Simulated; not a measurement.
# Si3H2O: results and run times by method

Si3H2O has 6 atoms, and is taken here as neutral and with spin multiplicity 1. A run at the r²SCAN-D4/def2-SVP level (78 basis functions) took 1.4 s, on 1 thread of an Intel Xeon 6975P-C (Granite Rapids).

Neighbour distances: Si–Si 2.28 to 2.74 Å, Si–O 1.67 Å, Si–H 1.48 Å. Single points, run with an electronic-structure code. Hardware for each run: 1 thread of an Intel Xeon 6975P-C (Granite Rapids).

| Method | Basis | Energy (hartree) | HOMO–LUMO gap (eV) | Wall time | Notes |
| --- | --- | --- | --- | --- | --- |
| r²SCAN-D4 | def2-SVP (78 functions) | −944.37206 | 0.96 | 1.4 s | no search from other starts |
| HF | STO-3G (34 functions) | −931.61378 | – | 0.16 s |  |

No cost ratio is given, since the runs differ in settings.

The r²SCAN-D4/def2-SVP run was launched with `dft run input.yaml --threads 1 --pin off --max-ram 2610MiB --events-out events.jsonl --progress --plain --runs-dir runs`.

Times are wall-clock times, each measured once on a shared host, where other jobs can slow it. The program was a development build of December 2026, and later builds may differ in speed. Unless noted, its times include a search for a lower state from other starts. Results belong to these settings; their convergence is not shown here.
